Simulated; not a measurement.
# CHOS at 6 levels of theory: results, times and hardware

CHOS (SMILES [CH]1OS1) has 4 atoms, and is taken here as neutral and with spin multiplicity 2. A run at the CCSD(T)/def2-TZVPP level (118 basis functions) finished in 24 s, on 2 threads of an Arm Neoverse V1. Every run below took under a minute.

Neighbour distances: S–O 1.77 Å, C–S 1.72 Å, C–O 1.34 Å, C–H 1.09 Å. Single points, run with an electronic-structure code. Settings: def2-TZVPP (118 functions); unrestricted. Each run used 2 threads of an Arm Neoverse V1.

| Method | Energy (hartree) | Correlation energy (hartree) | Wall time | Notes |
| --- | --- | --- | --- | --- |
| PBE-D4 | −511.76108 | – | 1.6 s |  |
| r²SCAN-D4 | −511.96346 | – | 4.0 s |  |
| B3LYP-D4 | −512.06516 | – | 2.4 s |  |
| PBE0-D4 | −511.78351 | – | 2.5 s |  |
| ωB97M-V | −511.98778 | – | 7.0 s |  |
| CCSD(T) | −511.35715 | −0.59080 | 24 s | 7 frozen orbitals |

No ratio to PBE-D4 is drawn for the higher levels, because of different settings or searches for a lower state.

The CCSD(T) run was launched with `dft run in.yaml --threads 2 --pin off --events-out ev --progress --plain --max-ram 4352MiB`.

Times are wall-clock times, each measured once on a shared host, where other jobs can slow it. The program was a development build of December 2026, and later builds may differ in speed. Unless noted, its times include a search for a lower state from other starts. The results hold for the settings shown, and need not be converged.
